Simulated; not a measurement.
LiAl3 at 11 levels of theory: results, times and hardware

LiAl3 has 4 atoms, and is taken here as neutral and with spin multiplicity 5, which need not be its ground state. A run at the CCSD(T)/def2-TZVPP level (145 basis functions) finished in 11 s, on 4 threads of an Arm Neoverse V2, building on an earlier run. Every run below took under a minute.

Neighbour distances: Al–Al 2.76 Å, Li–Al 2.75 to 2.77 Å. Single points, run with an electronic-structure code. Settings: unrestricted. Each one ran with 4 threads of an Arm Neoverse V2.

Method     Basis                       Energy (hartree)  Correlation energy (hartree)  Wall time  Notes
PBE-D4     def2-TZVP (125 functions)   −734.32851        –                             1.4 s      no search from other starts; started from an earlier run
revPBE-D4  def2-TZVP (125 functions)   −734.60358        –                             1.5 s      no search from other starts; started from an earlier run
B97M-V     def2-TZVP (125 functions)   −734.58660        –                             5.5 s      no search from other starts; started from an earlier run
r²SCAN-D4  def2-TZVP (125 functions)   −734.65689        –                             4.1 s      no search from other starts; started from an earlier run
HF         STO-3G (32 functions)       −724.21869        –                             0.10 s     no search from other starts
B3LYP-D4   def2-TZVP (125 functions)   −734.80520        –                             1.9 s      no search from other starts; started from an earlier run
PBE0-D4    def2-TZVP (125 functions)   −734.39113        –                             4.2 s      started from an earlier run
ωB97X-V    def2-TZVP (125 functions)   −734.58228        –                             14 s       no search from other starts; started from an earlier run
MP2        def2-TZVP (125 functions)   −733.35280        −0.21027                      0.95 s     15 frozen orbitals; no search from other starts; started from an earlier run
RPA@PBE    def2-TZVP (125 functions)   −733.55005        −0.44275                      2.2 s      15 frozen orbitals; no search from other starts; started from an earlier run
CCSD(T)    def2-TZVPP (145 functions)  −733.40885        −0.26562                      11 s       15 frozen orbitals; no search from other starts; started from an earlier run

No ratio to PBE-D4/def2-TZVP is drawn for the higher levels, because of different settings or a start from an earlier run.

The CCSD(T)/def2-TZVPP run was launched with:
    dft run in.yaml --threads 4 --pin off --events-out ev --progress --plain --max-ram 3916MiB

Each time is the wall time of a single run on a shared host, where other jobs can slow it. The times of the program are those of a development build of December 2026. Unless noted, its times include a search for a lower state from other starts. The results hold for the settings shown, and need not be converged.
